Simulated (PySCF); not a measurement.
# How long does PBE0 take for C6H5NOS?

C6H5NOS (SMILES Oc1csc2cc[nH]c12) has 14 atoms, and is taken here as neutral and with spin multiplicity 1. An NMR calculation at the PBE0/pcSseg-1 level (185 basis functions) took 35 s in PySCF, on 1 thread of an Intel Xeon at 2.6 GHz. Every run below took under a minute.

Neighbour distances include: C–S 1.73 to 1.74 Å, C–O 1.36 Å, C–N 1.36 Å, C–C 1.36 to 1.42 Å. NMR calculations, run with PySCF 2.14.0 (with in-house routines). Settings: pcSseg-1 (185 functions); density fitting.

| Method | Mean C shielding (ppm) | Mean H shielding (ppm) | HOMO–LUMO gap (eV) | Wall time | Hardware | Notes |
| --- | --- | --- | --- | --- | --- | --- |
| B97-2 | 64.7 | 24.96 | 5.47 | 31 s | 1 thread, Intel Xeon Platinum 8259CL (Cascade Lake) | continuum solvent, methanol |
| PBE0 | 62.9 | 25.42 | 5.72 | 35 s | 1 thread, Intel Xeon at 2.6 GHz | also field gradients |

No cost ratio is given, since the runs differ in hardware and settings.

Each time is the wall time of a single run on a shared host, where other jobs can slow it. Results belong to these settings; their convergence is not shown here.
